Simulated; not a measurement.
The cost of calculations on GeSi2H

GeSi2H has 4 atoms, and is taken here with a charge of +1 and with spin multiplicity 1. A run at the CCSDT(Q)/cc-pVDZ level (68 basis functions) finished in 20 s, on 1 thread of an Arm Neoverse V1. Every run below took under five minutes.

Neighbour distances: Ge–Si 2.39 to 2.43 Å, Si–Si 2.14 Å, Si–H 1.49 Å. Single points, run with an electronic-structure code. Settings: cc-pVDZ (68 functions). Hardware for each run: 1 thread of an Arm Neoverse V1.

Method         Energy (hartree)  Correlation energy (hartree)  Wall time  Notes
BLYP           −2656.26313       –                             18 s       unrestricted
PBE            −2655.59497       –                             18 s       unrestricted
r²SCAN         −2656.12803       –                             54 s       unrestricted
HF             −2653.43658       –                             13 s       unrestricted
B3LYP          −2656.27425       –                             18 s       unrestricted
PBE0           −2655.69129       –                             23 s       unrestricted
ωB97M-V        −2656.04017       –                             62 s       unrestricted
B2PLYP         −2655.52658       –                             23 s       24 frozen orbitals; unrestricted
MP2            −2653.65401       −0.21743                      18 s       24 frozen orbitals; unrestricted
RPA@PBE        −2653.82510       −0.43034                      26 s       24 frozen orbitals; unrestricted
MRCISD+Q(8,8)  −2653.71266       –                             27 s       frozen core
CCSD(T)        −2653.71101       −0.27443                      73 s       24 frozen orbitals; unrestricted
CCSDT(Q)       −2653.71611       −0.29938                      20 s       24 frozen orbitals

At the same numerical settings on the same kind of machine, CCSDT(Q) took about 0.74 times as long as MRCISD+Q(8,8). A ratio under one can come from fewer iterations or a quieter host. No ratio to MRCISD+Q(8,8) is drawn for CCSD(T), since the runs differ in settings. ⟨S²⟩ of the unrestricted determinant reaches 0.99, against 0.00 for a pure spin state. MP2 gives 79 % of the correlation energy of CCSD(T). The T1 diagnostic reaches 0.072, so coupled cluster is less dependable here than usual.

The CCSDT(Q) run was launched with:
    dft run in.yaml --threads 1 --pin off --events-out ev --progress --plain --max-ram 2393MiB

Each time is the wall time of a single run on a shared host, where other jobs can slow it. The times of the program are those of a development build of December 2026. Unless noted, its times include a search for a lower state from other starts. The results hold for the settings shown, and need not be converged.
